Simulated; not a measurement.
# BSi53H: results and run times by method

The system is a supercell of composition BSi53H with a charge of +1 per cell. A run at the HSE06 level (55 atoms, 1×1×1 shifted k mesh) finished in 85 s, on 8 threads of an Intel Xeon 6975P-C (Granite Rapids), building on an earlier run.

Cell: 55 atoms, edges of 11.603 Å, angles of 60°, 20.08 Å³ per atom. Single points with forces, run with an electronic-structure code. Settings: spin-polarised; total moment held. Each run used 8 threads of an Intel Xeon 6975P-C (Granite Rapids).

| Method | Basis | k mesh | Gap (eV) | Largest force (eV/Å) | Net moment (μB) | Wall time | Notes |
| --- | --- | --- | --- | --- | --- | --- | --- |
| r²SCAN | PAW (an earlier set), 500 eV | 2×2×2 shifted | none | 0.153 | 1.00 | 40 s |  |
| HSE06 | PAW (an earlier set), 420 eV | 1×1×1 shifted | – | 0.274 | – | 85 s | started from an earlier run; also populations, field gradients and analysis of states |

No ratio is drawn from the two times, since the runs differ in settings. At one k point in this cell, the results of HSE06 may be off.

The HSE06 run was launched with `dft run input.yaml --threads 8 --pin off --max-ram 18841MiB --backend cpu --events-out ev --progress --plain --runs-dir out`.

Times are wall-clock times, each measured once on a host shared with other jobs, which makes it rough. The program was a development build of December 2026, and later builds may differ in speed. With spin, its times can include a search for a lower state. Results belong to these settings; their convergence is not shown here.
